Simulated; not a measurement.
# What PBE and HSE06 cost for Sn15S17

The system is a supercell of composition Sn15S17 with a charge of +2 per cell. A run at the HSE06 level (32 atoms, 1×1×1 shifted k mesh) needed 78 s, on 8 threads of an Arm Neoverse V1, building on an earlier run. Every run below took under five minutes.

Cell: 32 atoms, edges of 11.457, 8.049 and 8.905 Å, angles of 90°, 25.66 Å³ per atom. Single points with forces, run with an electronic-structure code. Settings: a 1×1×1 shifted k mesh; no spin polarisation. Each run used 8 threads of an Arm Neoverse V1.
- PBE (plane waves to 550 eV with PAW (an earlier set)): 8.6 s; gap 1.25 eV, largest force 0.020 eV/Å
- r²SCAN (plane waves to 500 eV with PAW (an earlier set)): 11 s; gap 1.41 eV, largest force 0.253 eV/Å
- HSE06 (plane waves to 420 eV with PAW (an earlier set); started from an earlier run; also populations and analysis of states): 78 s; largest force 0.531 eV/Å

No ratio to PBE is drawn for r²SCAN or HSE06, since the runs differ in settings. At one k point in this cell, the results of HSE06 may be off.

The HSE06 run was launched with `dft run input.yaml --threads 8 --pin off --max-ram 18841MiB --backend cpu --events-out ev --progress --plain --runs-dir out`.

Each time is the wall time of a single run on a host shared with other jobs, which makes it rough. The program was a development build of December 2026, and later builds may differ in speed. Gaps lie between the cell's highest filled and lowest empty level on the k mesh. The 1×1×1 mesh is coarse, and a denser one would cost more. The results hold for the settings shown, and need not be converged.
